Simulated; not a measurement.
# Timings for C2H7FOSi: LDA, CCSD(T) and more

C2H7FOSi (SMILES C[SiH](O)CF) has 12 atoms, and is taken here as neutral and with spin multiplicity 1. A run at the CCSD(T)/def2-TZVPP level (264 basis functions) took 2.1 min, on 4 threads of an Intel Xeon Platinum 8259CL (Cascade Lake). Every run below took under five minutes.

Neighbour distances include: Si–O 1.65 Å, Si–C 1.86 to 1.89 Å, C–F 1.40 Å, Si–H 1.49 Å. Single points, computed with an electronic-structure code. Each run used 4 threads of an Intel Xeon Platinum 8259CL (Cascade Lake).

| Method | Basis | Energy (hartree) | Correlation energy (hartree) | HOMO–LUMO gap (eV) | Dipole (D) | Wall time | Notes |
| --- | --- | --- | --- | --- | --- | --- | --- |
| LDA | def2-TZVPP (264 functions) | −542.05664 | – | 6.04 | – | 1.4 s |  |
| revPBE-D4 | def2-TZVPP (264 functions) | −545.03327 | – | 6.21 | – | 2.4 s |  |
| B97M-V | def2-TZVPP (264 functions) | −545.02521 | – | 6.84 | – | 8.5 s |  |
| r²SCAN-D4 | def2-TZVPP (264 functions) | −545.00557 | – | 6.97 | 0.82 | 4.6 s | also forces |
| CAM-B3LYP-D4 | def2-TZVPP (264 functions) | −545.08162 | – | 10.92 | – | 4.1 s |  |
| HSE06-D4 | def2-TZVPP (264 functions) | −544.74713 | – | 7.80 | – | 3.9 s |  |
| PBE0-D4 | def2-TZVPP (264 functions) | −544.76668 | – | 8.58 | – | 3.4 s |  |
| B2PLYP | def2-TZVPP (264 functions) | −544.86001 | – | – | – | 7.0 s | 9 frozen orbitals |
| MP2 | def2-QZVPP (508 functions) | −544.28244 | −1.03853 | – | – | 27 s | 9 frozen orbitals |
| RPA@PBE | def2-TZVPP (264 functions) | −544.72183 | −1.55896 | – | – | 6.0 s | 9 frozen orbitals |
| CCSD(T) | def2-TZVPP (264 functions) | −544.25978 | −1.03702 | – | – | 2.1 min | 9 frozen orbitals |

At the same numerical settings on the same kind of machine, B2PLYP/def2-TZVPP took about 5.0 times as long as LDA/def2-TZVPP, RPA@PBE/def2-TZVPP about 4.3 times and CCSD(T)/def2-TZVPP about 90 times. No ratio to LDA/def2-TZVPP is drawn for r²SCAN-D4/def2-TZVPP or MP2/def2-QZVPP, since the runs differ in settings.

Times are wall-clock times, each measured once on a host shared with other jobs, which makes it rough. The times of the program are those of a development build of December 2026. Unless noted, its times include a search for a lower state from other starts. The results hold for the settings shown, and need not be converged.
